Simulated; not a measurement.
# What r²SCAN and CCSD(T) cost for CH2MgO

CH2MgO (SMILES [CH]1=[O+][MgH-]1) has 5 atoms, and is taken here as neutral and with spin multiplicity 1. A run at the CCSD(T)/def2-TZVPP level (122 basis functions) needed 28 s, on 1 thread of an Intel Xeon at 2.5 GHz (Skylake/Cascade Lake). Every run below took under a minute.

Neighbour distances include: Mg–O 2.07 Å, Mg–C 2.08 Å, C–O 1.26 Å, Mg–H 1.68 Å. Single points, computed with an electronic-structure code. Each one ran with 1 thread of an Intel Xeon at 2.5 GHz (Skylake/Cascade Lake).
- PBE0 (def2-TZVPD, 130 functions; also forces): 5.7 s; energy −314.36741 hartree, HOMO–LUMO gap 4.78 eV, dipole 1.22 D
- CCSD(T) (def2-TZVPP, 122 functions; 3 frozen orbitals): 28 s; energy −314.13421 hartree, correlation energy −0.62965 hartree

No cost ratio is given, since the runs differ in settings.

Another geometry was used too. Neighbour distances include: Mg–O 2.01 Å, Mg–C 2.04 Å, C–O 1.26 Å, Mg–H 1.56 Å. Single point, computed with an electronic-structure code. Settings: def2-SVP (56 functions); no search from other starts. r²SCAN-D4 took 2.2 s on 1 thread of an Intel Xeon at 2.5 GHz (Skylake/Cascade Lake). Result: energy −314.30427 hartree.

The CCSD(T)/def2-TZVPP run was launched with `dft run input.yaml --threads 1 --pin off --max-ram 2610MiB --events-out events.jsonl --progress --plain --runs-dir runs`.

Times are wall-clock times, each measured once on a host shared with other jobs, which makes it rough. The times of the program are those of a development build of December 2026. Unless noted, its times include a search for a lower state from other starts. The results hold for the settings shown, and need not be converged.
